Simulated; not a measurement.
# Au4H4: results and run times by method

Au4H4 has 8 atoms, and is taken here as neutral and with spin multiplicity 1. A run at the CCSD(T)/def2-SVP level (148 basis functions) finished in 3.2 min, on 4 threads of an Arm Neoverse V1, building on an earlier run.

Neighbour distances: Au–Au 2.68 to 2.95 Å, Au–H 1.57 to 1.60 Å. Single points, computed with an electronic-structure code. Settings: no search from other starts; core potential; started from an earlier run. Hardware for each run: 4 threads of an Arm Neoverse V1.
- PBE-D4 (def2-TZVP, 184 functions; also forces): 3.5 s; energy −545.58214 hartree, HOMO–LUMO gap 2.66 eV, dipole 0.58 D
- r²SCAN-D4 (def2-TZVP, 184 functions): 7.0 s; energy −545.65154 hartree, HOMO–LUMO gap 2.93 eV
- LC-ωPBE (def2-TZVP, 184 functions): 3.6 s; energy −545.44059 hartree, HOMO–LUMO gap 8.26 eV
- PBE0-D4 (def2-TZVP, 184 functions): 5.0 s; energy −545.37570 hartree, HOMO–LUMO gap 4.20 eV
- r²SCAN0-D4 (def2-TZVP, 184 functions): 8.0 s; energy −545.38585 hartree, HOMO–LUMO gap 4.38 eV
- CCSD(T) (def2-SVP, 148 functions; no frozen orbitals): 3.2 min; energy −542.94033 hartree, correlation energy −1.54336 hartree

No ratio to PBE-D4/def2-TZVP is drawn for the higher levels, since the runs differ in settings.

The CCSD(T)/def2-SVP run was launched with `dft run in.yaml --threads 4 --pin off --events-out ev --progress --plain --max-ram 3916MiB`.

Times are wall-clock times, each measured once on a host shared with other jobs, which makes it rough. The times of the program are those of a development build of December 2026. The results hold for the settings shown, and need not be converged.
